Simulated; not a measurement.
# How long does CCSD(T) take for C2H6BO?

C2H6BO has 10 atoms, and is taken here with a charge of +1 and with spin multiplicity 1. A run at the CCSD(T)/def2-TZVPP level (208 basis functions) finished in 95 s, on 2 threads of an Arm Neoverse V2. Every run below took under five minutes.

Neighbour distances include: C–O 1.41 Å, B–O 1.22 Å, C–C 1.31 Å, C–H 1.08 Å. No bond of normal length joins C2H4BO and H2, which come within 2.52 Å. Single points, computed with an electronic-structure code. Settings: def2-TZVPP (208 functions). Hardware for each run: 2 threads of an Arm Neoverse V2.
- PBE-D4: 3.3 s; energy −179.39106 hartree
- r²SCAN-D4: 5.5 s; energy −179.51566 hartree
- B3LYP-D4: 4.0 s; energy −179.64717 hartree
- PBE0-D4: 4.7 s; energy −179.40421 hartree, HOMO–LUMO gap 6.56 eV
- ωB97M-V: 12 s; energy −179.54123 hartree
- CCSD(T) (4 frozen orbitals): 95 s; energy −179.24946 hartree, correlation energy −0.71110 hartree

At the same numerical settings on the same kind of machine, r²SCAN-D4 took about 1.7 times as long as PBE-D4, ωB97M-V about 3.5 times and CCSD(T) about 29 times.

The CCSD(T) run was launched with `dft run in.yaml --threads 2 --pin off --events-out ev --progress --plain --max-ram 4352MiB`.

Times are wall-clock times, each measured once on a shared host, where other jobs can slow it. The program was a development build of December 2026, and later builds may differ in speed. Unless noted, its times include a search for a lower state from other starts. The results hold for the settings shown, and need not be converged.
